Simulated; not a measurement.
# How long does r²SCAN take for FeCl3?

The system is a crystal of composition FeCl3. A relaxation of cell and atoms at the r²SCAN level (4 atoms, 4×4×4 k mesh) took 2.1 min, on 1 thread of an Arm Neoverse V2.

Starting cell: 4 atoms, space group Fm-3m, edges of 5.700 Å, angles of 60°, 32.74 Å³ per atom. Relaxations of cell and atoms, run with an electronic-structure code. Further output: populations. Settings: a 4×4×4 k mesh; spin-polarised.
- PBE (plane waves to 420 eV with PAW): 17 s on 1 thread of an Intel Xeon 6975P-C (Granite Rapids); relaxed volume 18.89 Å³/atom, no gap, net moment 5.00 μB
- r²SCAN (plane waves to 500 eV with PAW): 2.1 min on 1 thread of an Arm Neoverse V2; relaxed volume 18.64 Å³/atom, no gap, net moment 5.00 μB

No cost ratio is given, since the runs differ in hardware and settings.

The r²SCAN run was launched with `dft run input.yaml --threads 1 --pin off --max-ram 3072MiB --backend cpu --events-out ev --progress --plain --runs-dir out`.

Each time is the wall time of a single run on a host shared with other jobs, which makes it rough. The times of the program are those of a development build of December 2026. Some runs may not have reached the lowest state. The results hold for the settings shown, and need not be converged.
